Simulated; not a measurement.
# Timings for B3: PBE, CCSD(T) and more

B3 has 3 atoms, and is taken here with a charge of −1 and with spin multiplicity 1. A run at the CCSD(T)/def2-TZVPPD level (111 basis functions) took 2.0 s, on 4 threads of an AMD EPYC 7R43 (Zen 3), building on an earlier run.

Neighbour distances: B–B 1.55 Å. Single points, computed with an electronic-structure code. Each one ran with 4 threads of an AMD EPYC 7R43 (Zen 3).

| Method | Basis | Energy (hartree) | Correlation energy (hartree) | HOMO–LUMO gap (eV) | Wall time | Notes |
| --- | --- | --- | --- | --- | --- | --- |
| PBE-D4 | def2-TZVPD (111 functions) | −74.28734 | – | 2.11 | 0.55 s | no search from other starts; started from an earlier run |
| revPBE-D4 | def2-TZVPD (111 functions) | −74.39834 | – | 2.10 | 0.45 s | no search from other starts; started from an earlier run |
| B97M-V | def2-TZVPD (111 functions) | −74.43762 | – | 2.27 | 1.5 s | no search from other starts; started from an earlier run |
| r²SCAN-D4 | def2-TZVPD (111 functions) | −74.34869 | – | 2.34 | 0.80 s | no search from other starts; started from an earlier run |
| HF | 6-31G (27 functions) | −73.74385 | – | 9.01 | 0.15 s | no search from other starts |
| B3LYP-D4 | 6-31G (27 functions) | −74.33141 | – | 3.51 | 0.25 s | no search from other starts |
| HSE06-D4 | def2-TZVPD (111 functions) | −74.28041 | – | 2.97 | 0.75 s | no search from other starts; started from an earlier run |
| PBE0-D4 | def2-TZVPD (111 functions) | −74.28568 | – | 3.72 | 0.70 s | started from an earlier run |
| B2PLYP | def2-TZVPD (111 functions) | −74.32519 | – | – | 0.85 s | 3 frozen orbitals; no search from other starts; started from an earlier run |
| MP2 | def2-TZVPD (111 functions) | −74.17039 | −0.33473 | – | 0.60 s | 3 frozen orbitals; no search from other starts; started from an earlier run |
| RPA@PBE | def2-TZVPD (111 functions) | −74.34669 | −0.52851 | – | 0.85 s | 3 frozen orbitals; no search from other starts; started from an earlier run |
| CCSD(T) | def2-TZVPPD (111 functions) | −74.20126 | −0.36560 | – | 2.0 s | 3 frozen orbitals; no search from other starts; started from an earlier run |

No ratio to PBE-D4/def2-TZVPD is drawn for the higher levels, because of different settings or a start from an earlier run. The highest filled level lies above zero in at least one run, where the extra charge is then held only by the finite basis.

The CCSD(T)/def2-TZVPPD run was launched with `dft run in.yaml --threads 4 --pin off --events-out ev --progress --plain --max-ram 3916MiB`.

Each time is the wall time of a single run on a shared host, where other jobs can slow it. The program was a development build of December 2026, and later builds may differ in speed. Unless noted, its times include a search for a lower state from other starts. The results hold for the settings shown, and need not be converged.
